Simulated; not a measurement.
The cost of calculations on C6H5Cl2F

C6H5Cl2F (SMILES FC1C=C(CCl)C=C1Cl) has 14 atoms, and is taken here as neutral and with spin multiplicity 1. A run at the r²SCAN-D4/def2-SVP level (159 basis functions) took 2.8 s, on 4 threads of an Arm Neoverse V1. Every run below took under ten seconds.

Neighbour distances: C–Cl 1.70 to 1.80 Å, C–F 1.37 Å, C–C 1.34 to 1.51 Å, C–H 1.07 to 1.10 Å. Single points, run with an electronic-structure code. Hardware for each run: 4 threads of an Arm Neoverse V1.

Method     Basis                     Energy (hartree)  Wall time  Notes
r²SCAN-D4  def2-SVP (159 functions)  −1251.07029       2.8 s      no search from other starts
HF         STO-3G (58 functions)     −1234.48170       0.30 s

No ratio is drawn from the two times, since the runs differ in settings.

The r²SCAN-D4/def2-SVP run was launched with:
    dft run input.yaml --threads 4 --pin off --max-ram 7830MiB --events-out events.jsonl --progress --plain --runs-dir runs

Each time is the wall time of a single run on a host shared with other jobs, which makes it rough. The program was a development build of December 2026, and later builds may differ in speed. Unless noted, its times include a search for a lower state from other starts. Results belong to these settings; their convergence is not shown here.
